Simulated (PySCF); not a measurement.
# C3H10BN at 4 levels of theory: results, times and hardware

C3H10BN (SMILES [BH3-][NH2+]C1CC1) has 15 atoms, and is taken here as neutral and with spin multiplicity 1. An NMR calculation at the B3LYP/pcSseg-1 level (135 basis functions) took 13 s in PySCF, on 1 thread of an Intel Xeon Platinum 8488C (Sapphire Rapids). Every run below took under a minute.

Neighbour distances include: C–N 1.45 Å, B–N 1.63 Å, C–C 1.49 to 1.51 Å, N–H 1.02 Å. NMR calculations, computed with PySCF 2.14.0 (with in-house routines). Settings: pcSseg-1 (135 functions); density fitting.

| Method | Mean C shielding (ppm) | Mean H shielding (ppm) | HOMO–LUMO gap (eV) | Wall time | Hardware |
| --- | --- | --- | --- | --- | --- |
| B97-D | 162.5 | 29.83 | 6.14 | 23 s | 1 thread, Intel Xeon Platinum 8488C (Sapphire Rapids) |
| PBE | 162.9 | 29.60 | 5.97 | 25 s | 1 thread, Intel Xeon Platinum 8488C (Sapphire Rapids) |
| B3LYP | 163.2 | 29.85 | 7.70 | 13 s | 1 thread, Intel Xeon Platinum 8488C (Sapphire Rapids) |
| PBE0 | 168.7 | 29.72 | 8.24 | 10 s | 1 thread, Arm Neoverse V2 |

On like hardware and at like settings, B3LYP took about 0.51 times as long as PBE. A ratio under one can come from fewer iterations or a quieter host. No ratio to PBE is drawn for PBE0, since the runs differ in hardware.

Times are wall-clock times, each measured once on a host shared with other jobs, which makes it rough. Results belong to these settings; their convergence is not shown here.
